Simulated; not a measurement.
# Timings for CH5AlOSi: r²SCAN, CCSD(T) and more

CH5AlOSi (SMILES C=[SiH][O][AlH2]) has 9 atoms, and is taken here as neutral and with spin multiplicity 1. A run at the CCSD(T)/def2-SVP level (89 basis functions) needed 2.7 s, on 2 threads of an Arm Neoverse V1. Every run below took under ten seconds.

Neighbour distances include: Si–O 1.62 Å, Al–O 1.71 Å, Si–C 1.70 Å, Si–H 1.47 Å. Single points, computed with an electronic-structure code. Hardware for each run: 2 threads of an Arm Neoverse V1.

| Method | Basis | Energy (hartree) | Correlation energy (hartree) | HOMO–LUMO gap (eV) | Dipole (D) | Wall time | Notes |
| --- | --- | --- | --- | --- | --- | --- | --- |
| PBE0 | def2-TZVPD (208 functions) | −647.98356 | – | 4.60 | 1.94 | 6.0 s | also forces |
| MP2 | def2-TZVPP (216 functions) | −647.19828 | −0.59695 | – | – | 3.3 s | 12 frozen orbitals |
| CCSD(T) | def2-SVP (89 functions) | −646.79873 | −0.53210 | – | – | 2.7 s | 12 frozen orbitals |

No ratio to PBE0/def2-TZVPD is drawn for MP2/def2-TZVPP or CCSD(T)/def2-SVP, since the runs differ in settings.

Another geometry was used too. Neighbour distances include: Si–O 1.65 Å, Al–O 1.66 Å, Si–C 1.75 Å, Si–H 1.45 Å. Single point, run with an electronic-structure code. Settings: def2-SVP (89 functions); no search from other starts. r²SCAN-D4 took 1.4 s on 2 threads of an Arm Neoverse V1. Result: energy −647.90166 hartree.

The CCSD(T)/def2-SVP run was launched with `dft run input.yaml --threads 2 --pin off --max-ram 4350MiB --events-out events.jsonl --progress --plain --runs-dir runs`.

Each time is the wall time of a single run on a shared host, where other jobs can slow it. The program was a development build of December 2026, and later builds may differ in speed. Unless noted, its times include a search for a lower state from other starts. The results hold for the settings shown, and need not be converged.
